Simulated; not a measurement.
# C5H5BrClF at 2 levels of theory: results, times and hardware

C5H5BrClF (SMILES C=C(CF)C(Cl)=CBr) has 13 atoms, and is taken here as neutral and with spin multiplicity 1. A run at the r²SCAN-D4/def2-SVP level (159 basis functions) finished in 2.6 s, on 4 threads of an Arm Neoverse V1. Every run below took under ten seconds.

Neighbour distances include: C–Br 1.88 Å, C–Cl 1.74 Å, C–F 1.37 Å, C–C 1.33 to 1.51 Å. Single points, run with an electronic-structure code. Each run used 4 threads of an Arm Neoverse V1.
- r²SCAN-D4 (def2-SVP, 159 functions; no search from other starts): 2.6 s; energy −3326.81425 hartree
- HF (STO-3G, 62 functions): 0.34 s; energy −3287.13801 hartree

No ratio is drawn from the two times, since the runs differ in settings.

The r²SCAN-D4/def2-SVP run was launched with `dft run input.yaml --threads 4 --pin off --max-ram 7830MiB --events-out events.jsonl --progress --plain --runs-dir runs`.

Each time is the wall time of a single run on a shared host, where other jobs can slow it. The times of the program are those of a development build of December 2026. Unless noted, its times include a search for a lower state from other starts. The results hold for the settings shown, and need not be converged.
